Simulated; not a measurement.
# Timings for C4H4FNO: HF and r²SCAN

C4H4FNO (SMILES On1cccc1F) has 11 atoms, and is taken here as neutral and with spin multiplicity 1. A run at the r²SCAN-D4/def2-SVP level (118 basis functions) took 3.6 s, on 2 threads of an Intel Xeon at 2.5 GHz (Skylake/Cascade Lake). Every run below took under ten seconds.

Neighbour distances include: C–F 1.35 Å, N–O 1.38 Å, C–N 1.35 Å, C–C 1.37 to 1.41 Å. Single points, computed with an electronic-structure code. Hardware for each run: 2 threads of an Intel Xeon at 2.5 GHz (Skylake/Cascade Lake).

| Method | Basis | Energy (hartree) | HOMO–LUMO gap (eV) | Wall time | Notes |
| --- | --- | --- | --- | --- | --- |
| r²SCAN-D4 | def2-SVP (118 functions) | −384.07123 | 5.60 | 3.6 s | no search from other starts |
| HF | STO-3G (39 functions) | −377.47495 | – | 0.55 s |  |

No cost ratio is given, since the runs differ in settings.

The r²SCAN-D4/def2-SVP run was launched with `dft run input.yaml --threads 2 --pin off --max-ram 5220MiB --events-out events.jsonl --progress --plain --runs-dir runs`.

Each time is the wall time of a single run on a shared host, where other jobs can slow it. The program was a development build of December 2026, and later builds may differ in speed. Unless noted, its times include a search for a lower state from other starts. The results hold for the settings shown, and need not be converged.
